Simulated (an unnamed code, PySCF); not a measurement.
# Timings for C2H3AuO2: BLYP, CCSD(T) and more

C2H3AuO2 has 8 atoms, and is taken here as neutral and with spin multiplicity 1. A run at the CCSD(T)/def2-TZVP level (182 basis functions) needed 2.0 min in the unnamed code, on 4 threads of an Arm Neoverse V1, building on an earlier run.

Neighbour distances: Au–O 1.93 Å, Au–C 1.87 Å, C–O 1.14 to 1.40 Å, C–H 1.11 Å. Single points, run with the unnamed code. Settings: def2-TZVP (182 functions); no search from other starts; core potential; started from an earlier run. Each one ran with 4 threads of an Arm Neoverse V1.

| Method | Energy (hartree) | Correlation energy (hartree) | HOMO–LUMO gap (eV) | Wall time | Notes |
| --- | --- | --- | --- | --- | --- |
| BLYP-D4 | −364.26497 | – | 2.87 | 1.7 s |  |
| revPBE-D4 | −364.35160 | – | 2.89 | 1.6 s |  |
| r²SCAN-D4 | −364.25610 | – | 3.24 | 3.2 s |  |
| B3LYP-D4 | −364.36766 | – | 4.49 | 2.0 s |  |
| HSE06-D4 | −364.03761 | – | 4.17 | 2.2 s |  |
| PBE0-D4 | −364.04889 | – | 4.93 | 1.9 s |  |
| PBE-QIDH | −363.82124 | – | – | 3.7 s | 4 frozen orbitals |
| RPA@PBE | −363.79302 | −1.79169 | – | 4.0 s | 4 frozen orbitals |
| CCSD(T) | −363.34498 | −1.26021 | – | 2.0 min | 4 frozen orbitals |

No ratio to BLYP-D4 is drawn for the higher levels, because of a start from an earlier run.

Another geometry was used too. Neighbour distances: Au–O 1.89 Å, Au–C 1.79 Å, C–O 1.14 to 1.38 Å, C–H 1.10 Å. Single points with forces, run with PySCF 2.14.0. Settings: core potential. Hardware for each run: 1 thread of an Intel Xeon at 2.7 GHz.

| Method | Basis | Energy (hartree) | HOMO–LUMO gap (eV) | Dipole (D) |
| --- | --- | --- | --- | --- |
| SVWN5 | def2-SVPD (145 functions) | −362.09030 | 3.11 | 1.06 |
| TPSS | def2-TZVP (182 functions) | −364.31628 | 3.39 | 1.17 |
| TPSSh | def2-TZVP (182 functions) | −364.27187 | 4.18 | 1.38 |

With matching settings and hardware, TPSSh/def2-TZVP took about as long as TPSS/def2-TZVP.

The CCSD(T)/def2-TZVP run was launched with `dft run in.yaml --threads 4 --pin off --events-out ev --progress --plain --max-ram 3916MiB`.

Each time is the wall time of a single run on a shared host, where other jobs can slow it. The unnamed code was a development build of December 2026, and later builds may differ in speed. Results belong to these settings; their convergence is not shown here.
